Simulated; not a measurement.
Timings for C4H3ClF4: r²SCAN, CCSD(T) and more

C4H3ClF4 (SMILES FC(Cl)C=CC(F)(F)F) has 12 atoms, and is taken here as neutral and with spin multiplicity 1. A run at the CCSD(T)/def2-SVP level (145 basis functions) needed 52 s, on 4 threads of an Arm Neoverse V1. Every run below took under a minute.

Neighbour distances: C–Cl 1.81 Å, C–F 1.34 to 1.36 Å, C–C 1.33 to 1.50 Å, C–H 1.09 to 1.10 Å. Single points, run with an electronic-structure code. Each one ran with 4 threads of an Arm Neoverse V1.

Method   Basis                       Energy (hartree)  Correlation energy (hartree)  Wall time  Notes
MP2      def2-TZVPP (332 functions)  −1012.51879       −1.81143                      14 s       13 frozen orbitals
CCSD(T)  def2-SVP (145 functions)    −1011.34803       −1.47231                      52 s       13 frozen orbitals

No cost ratio is given, since the runs differ in settings.

Another geometry was used too. Neighbour distances: C–Cl 1.80 Å, C–F 1.34 to 1.35 Å, C–C 1.32 to 1.50 Å, C–H 1.08 to 1.10 Å. Single point, run with an electronic-structure code. Settings: def2-SVP (145 functions); no search from other starts. r²SCAN-D4 took 2.0 s on 4 threads of an Arm Neoverse V1. Result: energy −1012.93909 hartree.

The CCSD(T)/def2-SVP run was launched with:
    dft run input.yaml --threads 4 --pin off --max-ram 7830MiB --events-out events.jsonl --progress --plain --runs-dir runs

Times are wall-clock times, each measured once on a shared host, where other jobs can slow it. The program was a development build of December 2026, and later builds may differ in speed. Unless noted, its times include a search for a lower state from other starts. The results hold for the settings shown, and need not be converged.
